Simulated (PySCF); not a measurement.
# What PW91 and PBE0 cost for C6H10O

C6H10O (SMILES C#CC(C)COC) has 17 atoms, and is taken here as neutral and with spin multiplicity 1. A TDDFT calculation at the PBE0/def2-SVPD level (223 basis functions) took 28 s in PySCF, on 1 thread of an Arm Neoverse V2. Every run below took under a minute.

Neighbour distances: C–O 1.40 to 1.41 Å, C–C 1.20 to 1.53 Å, C–H 1.05 to 1.10 Å. TDDFT calculations with polarisability, run with PySCF 2.14.0 (with in-house routines). Settings: density fitting. Each run used 1 thread of an Arm Neoverse V2.
- PW91 (def2-SVP, 148 functions; 6 singlets and 2 triplets; continuum solvent, dimethylsulfoxide): 13 s; lowest singlet excitation 6.07 eV, HOMO–LUMO gap 6.05 eV
- PBE0 (def2-SVPD, 223 functions; 6 singlets and 2 triplets): 28 s; lowest singlet excitation 6.77 eV, HOMO–LUMO gap 8.33 eV

No cost ratio is given, since the runs differ in settings.

Each time is the wall time of a single run on a shared host, where other jobs can slow it. The results hold for the settings shown, and need not be converged.
